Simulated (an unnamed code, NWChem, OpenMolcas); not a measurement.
# The cost of calculations on CH5BN2

CH5BN2 has 9 atoms, and is taken here with a charge of +1 and with spin multiplicity 2. A run at the CCSD(T)/def2-SVPD level (120 basis functions) needed 8.0 min in the unnamed code, on 1 thread of an Arm Neoverse N1.

Neighbour distances include: C–N 1.46 Å, B–N 1.43 Å, N–H 1.00 Å, C–H 1.10 Å. Single points, run with the unnamed code. Settings: def2-SVPD (120 functions); unrestricted. Each run used 1 thread of an Arm Neoverse N1.

| Method | Energy (hartree) | Correlation energy (hartree) | Wall time | Notes |
| --- | --- | --- | --- | --- |
| PBE | −174.81125 | – | 38 s |  |
| revPBE | −174.98840 | – | 40 s |  |
| r²SCAN | −174.92820 | – | 61 s |  |
| HF | −173.96063 | – | 34 s |  |
| B3LYP | −175.03887 | – | 35 s |  |
| CAM-B3LYP | −174.94062 | – | 42 s |  |
| PBE0 | −174.82646 | – | 40 s |  |
| B2PLYP | −174.85037 | – | 63 s | 4 frozen orbitals |
| MP2 | −174.48846 | −0.52783 | 25 s | 4 frozen orbitals |
| CCSD(T) | −174.55783 | −0.59720 | 8.0 min | 4 frozen orbitals |

No ratio to PBE is drawn for the higher levels, because of different settings or searches for a lower state. MP2 gives 88 % of the correlation energy of CCSD(T). The T1 diagnostic reaches 0.064, so coupled cluster is less dependable here than usual.

The geometry is the same as above. Single points, run with OpenMolcas 26.06. Settings: def2-SVPD (120 functions); unrestricted. Each run used 1 thread of an Intel Xeon 6975P-C (Granite Rapids).

| Method | Energy (hartree) |
| --- | --- |
| PBE | −174.81125 |
| r²SCAN | −174.92819 |
| HF | −173.95892 |
| PBE0 | −174.82646 |

⟨S²⟩ of the unrestricted determinant reaches 0.91, against 0.75 for a pure spin state.

The geometry is the same as above. Single points, run with NWChem 7.3.0. Settings: def2-SVPD (120 functions); unrestricted.

| Method | Energy (hartree) | Correlation energy (hartree) | Notes |
| --- | --- | --- | --- |
| PBE | −174.81125 | – |  |
| HF | −173.96063 | – |  |
| PBE0 | −174.82646 | – |  |
| MP2 | −174.48846 | −0.52783 | 4 frozen orbitals |

The CCSD(T) run was launched with `dft run in.yaml --threads 1 --pin off --max-ram 3480MiB --events-out events.jsonl --progress --plain --runs-dir runs`.

Times are wall-clock times, each measured once on a shared host, where other jobs can slow it. The unnamed code was a development build of December 2026, and later builds may differ in speed. Unless noted, its times include a search for a lower state from other starts. The results hold for the settings shown, and need not be converged.
